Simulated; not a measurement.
Timings for Na6Fe: PBE, MP2 and more

Na6Fe has 7 atoms, and is taken here as neutral and with spin multiplicity 1. A run at the MP2/def2-TZVP level (237 basis functions) finished in 2.3 min, on 4 threads of an Intel Xeon Platinum 8259CL (Cascade Lake), building on an earlier run. Every run below took under five minutes.

Neighbour distances: Na–Fe 2.86 to 3.08 Å, Na–Na 3.37 to 3.88 Å. Single points, computed with an electronic-structure code. Settings: no search from other starts. Each run used 4 threads of an Intel Xeon Platinum 8259CL (Cascade Lake).

Method      Basis                      Energy (hartree)  Correlation energy (hartree)  HOMO–LUMO gap (eV)  Dipole (D)  Wall time  Notes
BLYP-D4     def2-TZVP (237 functions)  −2237.52003       –                             0.05                –           7.5 s      started from an earlier run
PBE-D4      def2-TZVP (237 functions)  −2236.52485       –                             –                   0.35        9.5 s      started from an earlier run; also forces
r²SCAN-D4   def2-TZVP (237 functions)  −2237.19170       –                             0.21                –           26 s       started from an earlier run
HF          STO-3G (72 functions)      −2207.23663       –                             4.63                –           1.8 s
PBE0-D4     def2-TZVP (237 functions)  −2236.54929       –                             1.44                –           32 s       started from an earlier run
r²SCANh-D4  def2-TZVP (237 functions)  −2237.13832       –                             0.84                –           43 s       started from an earlier run
MP2         def2-TZVP (237 functions)  −2234.90337       −1.54934                      –                   –           2.3 min    11 frozen orbitals; started from an earlier run

No ratio to PBE-D4/def2-TZVP is drawn for the higher levels, since the runs differ in settings.

The MP2/def2-TZVP run was launched with:
    dft run in.yaml --threads 4 --pin off --events-out ev --progress --plain --max-ram 8704MiB

Times are wall-clock times, each measured once on a host shared with other jobs, which makes it rough. The times of the program are those of a development build of December 2026. Results belong to these settings; their convergence is not shown here.
